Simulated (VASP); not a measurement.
RbZr3Zn4: results and run times by method

The system is a crystal of composition RbZr3Zn4. A run at the HSE06 level (8 atoms, 3×3×1 k mesh) needed 27 min in VASP, with 1 MPI rank on an AMD EPYC 9R14 (Zen 4).

Cell: 8 atoms, space group P4/mmm, edges of 4.111, 4.111 and 10.196 Å, angles of 90°, 21.54 Å³ per atom. Single points with forces and stress, computed with VASP 6.6.1. Settings: no spin polarisation.

Method  Basis                           k mesh  Gap (eV)  Pressure (GPa)  Largest force (eV/Å)  Wall time  Hardware                           Notes
PBE     PAW (Rb_sv, Zn, Zr_sv), 500 eV  8×8×4   none      16.9            3.568                 4.6 min    1 MPI rank, AMD EPYC (Zen 5)       also fields on a grid
HSE06   PAW (Rb_sv, Zn, Zr_sv), 400 eV  3×3×1   none      17.1            3.185                 27 min     1 MPI rank, AMD EPYC 9R14 (Zen 4)

No cost ratio is given, since the runs differ in hardware and settings. The forces show that the atoms are well away from equilibrium. The time of HSE06 includes a first step with PBE, which took 20 s.

Each step of the HSE06 run was launched with:
    mpirun -np 1 vasp_std > vasp.out

Times are wall-clock times, each measured once on a shared host, where other jobs can slow it. The 3×3×1 mesh is coarse, and a denser one would cost more. The results hold for the settings shown, and need not be converged.
